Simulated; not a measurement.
# How long does CCSD(T) take for CH3GaO2?

CH3GaO2 (SMILES O=[C](O)[GaH2]) has 7 atoms, and is taken here as neutral and with spin multiplicity 1. A run at the CCSD(T)/def2-TZVPP level (183 basis functions) took 87 s, on 2 threads of an Intel Xeon Platinum 8175M (Skylake). Every run below took under five minutes.

Neighbour distances: Ga–C 2.01 Å, C–O 1.21 to 1.34 Å, Ga–H 1.56 Å, O–H 0.97 Å. Single points, run with an electronic-structure code. Each one ran with 2 threads of an Intel Xeon Platinum 8175M (Skylake).

| Method | Basis | Energy (hartree) | Correlation energy (hartree) | HOMO–LUMO gap (eV) | Dipole (D) | Wall time | Notes |
| --- | --- | --- | --- | --- | --- | --- | --- |
| LDA | def2-TZVPP (183 functions) | −2110.82415 | – | 3.38 | – | 2.0 s |  |
| revPBE-D4 | def2-TZVPP (183 functions) | −2115.10304 | – | 3.52 | – | 3.6 s |  |
| B97M-V | def2-TZVPP (183 functions) | −2114.87023 | – | 3.84 | – | 9.5 s |  |
| r²SCAN-D4 | def2-TZVPP (183 functions) | −2115.17849 | – | 3.98 | 1.42 | 7.5 s | also forces |
| CAM-B3LYP-D4 | def2-TZVPP (183 functions) | −2115.33869 | – | 7.89 | – | 5.0 s |  |
| HSE06-D4 | def2-TZVPP (183 functions) | −2114.81674 | – | 4.85 | – | 5.5 s |  |
| PBE0-D4 | def2-TZVPP (183 functions) | −2114.82622 | – | 5.63 | – | 5.5 s |  |
| B2PLYP | def2-TZVPP (183 functions) | −2114.78936 | – | – | – | 7.0 s | 12 frozen orbitals |
| MP2 | def2-QZVPP (350 functions) | −2113.85620 | −1.14632 | – | – | 29 s | 12 frozen orbitals |
| RPA@PBE | def2-TZVPP (183 functions) | −2113.90615 | −1.31783 | – | – | 8.5 s | 12 frozen orbitals |
| CCSD(T) | def2-TZVPP (183 functions) | −2113.55433 | −0.89367 | – | – | 87 s | 12 frozen orbitals |

On like hardware and at like settings, B2PLYP/def2-TZVPP took about 3.5 times as long as LDA/def2-TZVPP, RPA@PBE/def2-TZVPP about 4.2 times and CCSD(T)/def2-TZVPP about 43 times. No ratio to LDA/def2-TZVPP is drawn for r²SCAN-D4/def2-TZVPP or MP2/def2-QZVPP, since the runs differ in settings.

The CCSD(T)/def2-TZVPP run was launched with `dft run in.yaml --threads 2 --pin off --events-out ev --progress --plain --max-ram 4352MiB`.

Each time is the wall time of a single run on a shared host, where other jobs can slow it. The program was a development build of December 2026, and later builds may differ in speed. Unless noted, its times include a search for a lower state from other starts. The results hold for the settings shown, and need not be converged.
